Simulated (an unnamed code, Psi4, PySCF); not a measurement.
# The cost of calculations on CO2

CO2 has 3 atoms, and is taken here with a charge of +1 and with spin multiplicity 2. A run at the CCSD(T)/cc-pVTZ level (90 basis functions) needed 18 s in the unnamed code, on 1 thread of an Arm Neoverse V2.

Neighbour distances: C–O 1.16 Å. Single points, computed with the unnamed code. Settings: unrestricted.

| Method | Basis | Energy (hartree) | Correlation energy (hartree) | Wall time | Hardware | Notes |
| --- | --- | --- | --- | --- | --- | --- |
| BLYP | cc-pVTZ (90 functions) | −188.14771 | – | 82 s | 1 thread, Arm Neoverse V2 |  |
| PBE | cc-pVTZ (90 functions) | −187.96800 | – | 32 s | 1 thread, Arm Neoverse V2 |  |
| r²SCAN | cc-pVTZ (90 functions) | −188.06963 | – | 38 s | 1 thread, Arm Neoverse V2 |  |
| HF | cc-pVTZ (90 functions) | −187.25222 | – | 3.0 s | 1 thread, Arm Neoverse V2 |  |
| B3LYP | cc-pVTZ (90 functions) | −188.15407 | – | 25 s | 1 thread, Arm Neoverse V2 |  |
| HSE06 | cc-pVTZ (90 functions) | −187.94492 | – | 16 s | 1 thread, Arm Neoverse V2 |  |
| ωB97M-V | cc-pVTZ (90 functions) | −188.10804 | – | 4.2 min | 1 thread, Arm Neoverse V2 |  |
| PBE-QIDH | cc-pVTZ (90 functions) | −187.91284 | – | 25 s | 1 thread, Arm Neoverse V2 | 3 frozen orbitals |
| MP2 | cc-pVTZ (90 functions) | −187.77118 | −0.51896 | 5.1 s | 1 thread, Arm Neoverse V2 | 3 frozen orbitals |
| RPA@PBE | cc-pVTZ (90 functions) | −188.05723 | −0.86267 | 65 s | 1 thread, Arm Neoverse V2 | 3 frozen orbitals |
| CCSD(T) | cc-pVTZ (90 functions) | −187.82371 | −0.57149 | 18 s | 1 thread, Arm Neoverse V2 | 3 frozen orbitals |
| CCSDT | STO-3G (15 functions) | −184.91162 | −0.18526 | 1.5 s | 1 thread, Intel Xeon Platinum 8488C (Sapphire Rapids) | 3 frozen orbitals |
| CCSDT(Q) | STO-3G (15 functions) | −184.91248 | −0.18612 | 3.3 s | 1 thread, Intel Xeon Platinum 8488C (Sapphire Rapids) | 3 frozen orbitals |
| CCSDTQ | STO-3G (15 functions) | −184.91230 | −0.18593 | 1.7 min | 1 thread, Intel Xeon Platinum 8488C (Sapphire Rapids) | 3 frozen orbitals |
| full CI | STO-3G (15 functions) | −184.91242 | – | 3.0 s | 1 thread, Intel Xeon Platinum 8488C (Sapphire Rapids) | 3 frozen orbitals |

No ratio to PBE/cc-pVTZ is drawn for the higher levels, because of different hardware or settings or searches for a lower state. ⟨S²⟩ of the unrestricted determinant reaches 0.97, against 0.75 for a pure spin state. MP2/cc-pVTZ gives 91 % of the correlation energy of CCSD(T)/cc-pVTZ.

Neighbour distances at the start: C–O 1.17 Å. Geometry optimisations, run with the unnamed code. Settings: unrestricted.

| Method | Basis | Energy (hartree) | Correlation energy (hartree) | Wall time | Hardware | Notes |
| --- | --- | --- | --- | --- | --- | --- |
| PBE-D4 | def2-TZVPP (93 functions) | −187.97986 | – | 8.7 s | 2 threads, Intel Xeon at 2.5 GHz (Skylake/Cascade Lake) |  |
| r²SCAN-D4 | def2-TZVPP (93 functions) | −188.07838 | – | 13 s | 2 threads, Intel Xeon at 2.5 GHz (Skylake/Cascade Lake) |  |
| B3LYP-D4 | def2-TZVPP (93 functions) | −188.16443 | – | 6.7 s | 2 threads, Intel Xeon at 2.5 GHz (Skylake/Cascade Lake) |  |
| B2PLYP | def2-TZVPP (93 functions) | −188.04138 | – | 31 s | 2 threads, Intel Xeon at 2.5 GHz (Skylake/Cascade Lake) | 3 frozen orbitals |
| MP2 | def2-TZVPP (93 functions) | −187.77652 | −0.51585 | 26 s | 1 thread, Intel Xeon at 2.5 GHz (Skylake/Cascade Lake) | 3 frozen orbitals |
| CCSD(T) | cc-pV(T+d)Z | −187.82574 | −0.57548 | 7.2 min | 4 threads, AMD EPYC (Zen 3) | 3 frozen orbitals |

No ratio to PBE-D4/def2-TZVPP is drawn for the higher levels, because of different hardware or settings or possibly different numbers of steps. ⟨S²⟩ of the unrestricted determinant reaches 0.98, against 0.75 for a pure spin state.

Neighbour distances: C–O 1.16 Å. Single points, computed with Psi4 1.11. Settings: cc-pVTZ (90 functions); unrestricted. Each run used 1 thread of an Intel Xeon at 2.5 GHz (Skylake/Cascade Lake).

| Method | Energy (hartree) | Correlation energy (hartree) | Notes |
| --- | --- | --- | --- |
| PBE | −187.96800 | – |  |
| TPSS | −188.18707 | – |  |
| HF | −187.25222 | – |  |
| ωB97M-V | −188.10804 | – |  |
| DSD-PBEP86 | −187.86387 | – | 3 frozen orbitals; density fitting for correlation |
| MP2 | −187.77118 | −0.51896 | 3 frozen orbitals |
| MP3 | −187.77870 | −0.52648 | 3 frozen orbitals |
| CCSD(T) | −187.82371 | −0.57149 | 3 frozen orbitals |

⟨S²⟩ of the unrestricted determinant reaches 0.95, against 0.75 for a pure spin state. MP2 gives 91 % of the correlation energy of CCSD(T). The T1 diagnostic reaches 0.054, so coupled cluster is less dependable here than usual.

The geometry is the same as just above. Single points, computed with PySCF 2.14.0. Settings: cc-pVTZ (90 functions); unrestricted. Hardware for each run: 1 thread of an Arm Neoverse V1.

| Method | Energy (hartree) | Correlation energy (hartree) | Notes |
| --- | --- | --- | --- |
| PBE | −187.96800 | – |  |
| r²SCAN | −188.06963 | – |  |
| PBE0 | −187.95290 | – |  |
| B2PLYP | −188.03286 | – | 3 frozen orbitals |
| CCSD(T) | −187.82371 | −0.57149 | 3 frozen orbitals |

⟨S²⟩ of the unrestricted determinant reaches 0.95, against 0.75 for a pure spin state.

The CCSD(T)/cc-pVTZ (unnamed code) run was launched with `dft run job.yaml --threads 1 --pin off --max-ram 3480MiB --events-out events.jsonl --progress --plain --runs-dir runs`.

Times are wall-clock times, each measured once on a host shared with other jobs, which makes it rough. The times of the unnamed code are those of a development build of December 2026. Unless noted, its times include a search for a lower state from other starts. Results belong to these settings; their convergence is not shown here.
